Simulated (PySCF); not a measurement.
# What ωB97X-D and PBE0 cost for C4H8ClFGeO

C4H8ClFGeO (SMILES FC1=C(Cl)[CH2][GeH2][CH2]1.O) has 16 atoms, and is taken here as neutral and with spin multiplicity 1. An NMR calculation at the PBE0/pcSseg-1 level (207 basis functions) needed 53 s in PySCF, on 1 thread of an AMD EPYC 9R45 (Zen 5). Every run below took under a minute.

Neighbour distances include: Ge–C 1.98 to 2.00 Å, C–Cl 1.74 Å, C–F 1.35 Å, C–C 1.33 to 1.49 Å. No bond of normal length joins C4H6ClFGe and H2O, which come within 2.67 Å. TDDFT calculation with polarisability, computed with PySCF 2.14.0 (with in-house routines). Settings: def2-SVP (174 functions); density fitting; continuum solvent, acetonitrile. ωB97X-D (6 singlets; Tamm–Dancoff) took 32 s on 1 thread of an AMD EPYC 9R45 (Zen 5). Result: lowest singlet excitation 6.67 eV, HOMO–LUMO gap 11.07 eV.

The geometry is the same as above. NMR calculation with field gradients, computed with PySCF 2.14.0 (with in-house routines). Settings: pcSseg-1 (207 functions); density fitting. PBE0 took 53 s on 1 thread of an AMD EPYC 9R45 (Zen 5). Result: mean C shielding 104.6 ppm, mean H shielding 29.33 ppm, HOMO–LUMO gap 7.05 eV.

Each time is the wall time of a single run on a host shared with other jobs, which makes it rough. Results belong to these settings; their convergence is not shown here.
